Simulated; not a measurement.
# Na4PbSi2Se6: results and run times by method

The system is a crystal of composition Na4PbSi2Se6. A run at the HSE06 level (13 atoms, 4×4×2 k mesh) finished in 3.8 min, on one NVIDIA H100 GPU and 2 threads of an AMD EPYC 7R13 (Zen 3). Every run below took under five minutes.

Cell: 13 atoms, space group C2, edges of 7.072, 7.072 and 7.935 Å, angles of 98.6°, 98.6° and 119.9°, 25.25 Å³ per atom. Single points with forces, stress and bands on a path, run with an electronic-structure code. Settings: no spin polarisation. Each run used one NVIDIA H100 GPU and 2 threads of an AMD EPYC 7R13 (Zen 3).

| Method | Basis | k mesh | Gap (eV) | Pressure (GPa) | Largest force (eV/Å) | Wall time | Notes |
| --- | --- | --- | --- | --- | --- | --- | --- |
| PBE | PAW, 420 eV | 4×4×4 | 2.02 | 1.2 | 0.176 | 42 s | also fields on a grid |
| r²SCAN | PAW, 500 eV | 4×4×4 | 2.47 | 0.0 | 0.003 | 15 s |  |
| HSE06 | PAW, 420 eV | 4×4×2 | 2.77 | 0.1 | 0.097 | 3.8 min |  |
| PBE0 | PAW, 420 eV | 4×4×2 | 3.42 | 0.0 | 0.102 | 3.4 min | also fields on a grid |

No ratio to PBE is drawn for r²SCAN, HSE06 or PBE0, since the runs differ in settings.

Starting cell: 13 atoms, space group C2, edges of 7.144, 7.144 and 8.040 Å, angles of 98.6°, 98.6° and 119.9°, 26.10 Å³ per atom. Relaxation of cell and atoms, run with an electronic-structure code. Settings: plane waves to 500 eV with PAW; a 4×4×4 k mesh; no spin polarisation. r²SCAN took 95 s on one NVIDIA H100 GPU and 2 threads of an AMD EPYC 7R13 (Zen 3). Result: relaxed volume 25.25 Å³/atom, gap 2.47 eV.

Each time is the wall time of a single run on a host shared with other jobs, which makes it rough. Other jobs may have used the GPU too. The program was a development build of December 2026, and later builds may differ in speed. Gaps are read on the k mesh, which can miss the band edges. Results belong to these settings; their convergence is not shown here.
